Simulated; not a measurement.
# Ga16N17 at 3 levels of theory: results, times and hardware

The system is a supercell of composition Ga16N17 with a charge of +2 per cell. A run at the HSE06 level (33 atoms, 1×1×1 shifted k mesh) needed 2.1 min, on one NVIDIA H100 GPU and 2 threads of an AMD EPYC 7R13 (Zen 3), building on an earlier run. Every run below took under five minutes.

Cell: 33 atoms, edges of 6.437, 6.437 and 10.487 Å, angles of 90°, 90° and 120°, 11.40 Å³ per atom. Single points with forces, run with an electronic-structure code. Settings: a 1×1×1 shifted k mesh; spin-polarised; total moment held. Each one ran with one NVIDIA H100 GPU and 2 threads of an AMD EPYC 7R13 (Zen 3).

| Method | Basis | Gap (eV) | Largest force (eV/Å) | Net moment (μB) | Wall time | Notes |
| --- | --- | --- | --- | --- | --- | --- |
| PBE | PAW (an earlier set), 550 eV | 0.60 | 0.015 | 1.00 | 15 s |  |
| r²SCAN | PAW (an earlier set), 500 eV | 0.92 | 0.564 | 1.00 | 2.4 s |  |
| HSE06 | PAW (an earlier set), 420 eV | 2.08 | 1.797 | 1.00 | 2.1 min | started from an earlier run; also populations, field gradients and analysis of states |

No ratio to PBE is drawn for r²SCAN or HSE06, since the runs differ in settings. At one k point in this cell, the results of HSE06 may be off.

Times are wall-clock times, each measured once on a shared host, where other jobs can slow it. Other jobs may have used the GPU too. The times of the program are those of a development build of December 2026. With spin, its times can include a search for a lower state. Gaps lie between the cell's highest filled and lowest empty level on the k mesh. The 1×1×1 mesh is coarse, and a denser one would cost more. Results belong to these settings; their convergence is not shown here.
